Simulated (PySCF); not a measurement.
C10H14N2O5 at 3 levels of theory: results, times and hardware

C10H14N2O5 (SMILES O=c1ccn(CC2CC(O)C(CO)O2)c(=O)[nH]1) has 31 atoms, and is taken here as neutral and with spin multiplicity 1. An NMR calculation at the B3LYP/pcSseg-1 level (359 basis functions) needed 3.9 min in PySCF, on 1 thread of an AMD EPYC 9R14 (Zen 4). Every run below took under ten minutes.

Neighbour distances include: C–O 1.21 to 1.43 Å, C–N 1.36 to 1.45 Å, C–C 1.34 to 1.54 Å, O–H 0.96 to 0.97 Å. NMR calculations, computed with PySCF 2.14.0 (with in-house routines). Settings: pcSseg-1 (359 functions); density fitting. Each one ran with 1 thread of an AMD EPYC 9R14 (Zen 4).

Method  Mean C shielding (ppm)  Mean H shielding (ppm)  HOMO–LUMO gap (eV)  Wall time
PBE     82.7                    27.72                   3.90                6.7 min
B3LYP   81.0                    27.96                   5.53                3.9 min
PBE0    87.4                    27.82                   5.95                4.9 min

No ratio to PBE is drawn for B3LYP or PBE0, because of possibly different loads on the hosts. A busy host probably lengthened the runs of PBE, B3LYP and PBE0.

Each time is the wall time of a single run on a host shared with other jobs, which makes it rough. The results hold for the settings shown, and need not be converged.
